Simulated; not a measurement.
# The cost of calculations on C3HFK

C3HFK (SMILES FC1=[C]([K])[CH]1) has 6 atoms, and is taken here as neutral and with spin multiplicity 2. A run at the r²SCAN-D4/def2-SVP level (85 basis functions) needed 3.9 s, on 2 threads of an Intel Xeon at 2.7 GHz. Every run below took under ten seconds.

Neighbour distances: K–C 2.77 Å, C–F 1.33 Å, C–C 1.34 to 1.52 Å, C–H 1.06 Å. Single points, computed with an electronic-structure code. Settings: unrestricted. Each run used 2 threads of an Intel Xeon at 2.7 GHz.

| Method | Basis | Energy (hartree) | Wall time | Notes |
| --- | --- | --- | --- | --- |
| r²SCAN-D4 | def2-SVP (85 functions) | −814.12608 | 3.9 s | no search from other starts |
| HF | STO-3G (34 functions) | −803.71131 | 0.49 s |  |

No cost ratio is given, since the runs differ in settings.

The r²SCAN-D4/def2-SVP run was launched with `dft run input.yaml --threads 2 --pin off --max-ram 4350MiB --events-out events.jsonl --progress --plain --runs-dir runs`.

Each time is the wall time of a single run on a host shared with other jobs, which makes it rough. The program was a development build of December 2026, and later builds may differ in speed. Unless noted, its times include a search for a lower state from other starts. Results belong to these settings; their convergence is not shown here.
